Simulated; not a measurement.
# What r²SCAN and CCSD(T) cost for C4H7BO3

C4H7BO3 (SMILES BC1(C)COC(=O)O1) has 15 atoms, and is taken here as neutral and with spin multiplicity 1. A run at the CCSD(T)/def2-SVP level (147 basis functions) needed 2.2 min, on 2 threads of an Intel Xeon at 2.5 GHz (Skylake/Cascade Lake).

Neighbour distances include: C–O 1.19 to 1.45 Å, C–C 1.54 Å, B–C 1.56 Å, C–H 1.10 to 1.11 Å. Single points, computed with an electronic-structure code. Each one ran with 2 threads of an Intel Xeon at 2.5 GHz (Skylake/Cascade Lake).
- MP2 (def2-TZVPP, 346 functions; 8 frozen orbitals): 49 s; energy −406.41515 hartree, correlation energy −1.43989 hartree
- CCSD(T) (def2-SVP, 147 functions; 8 frozen orbitals): 2.2 min; energy −405.75039 hartree, correlation energy −1.24884 hartree

No ratio is drawn from the two times, since the runs differ in settings.

Another geometry was used too. Neighbour distances include: C–O 1.19 to 1.44 Å, C–C 1.54 to 1.56 Å, B–C 1.59 Å, C–H 1.09 to 1.10 Å. Single point, run with an electronic-structure code. Settings: def2-SVP (147 functions); no search from other starts. r²SCAN-D4 took 5.7 s on 2 threads of an Intel Xeon at 2.5 GHz (Skylake/Cascade Lake). Result: energy −406.61728 hartree, HOMO–LUMO gap 4.07 eV.

The CCSD(T)/def2-SVP run was launched with `dft run input.yaml --threads 2 --pin off --max-ram 5220MiB --events-out events.jsonl --progress --plain --runs-dir runs`.

Each time is the wall time of a single run on a host shared with other jobs, which makes it rough. The program was a development build of December 2026, and later builds may differ in speed. Unless noted, its times include a search for a lower state from other starts. Results belong to these settings; their convergence is not shown here.
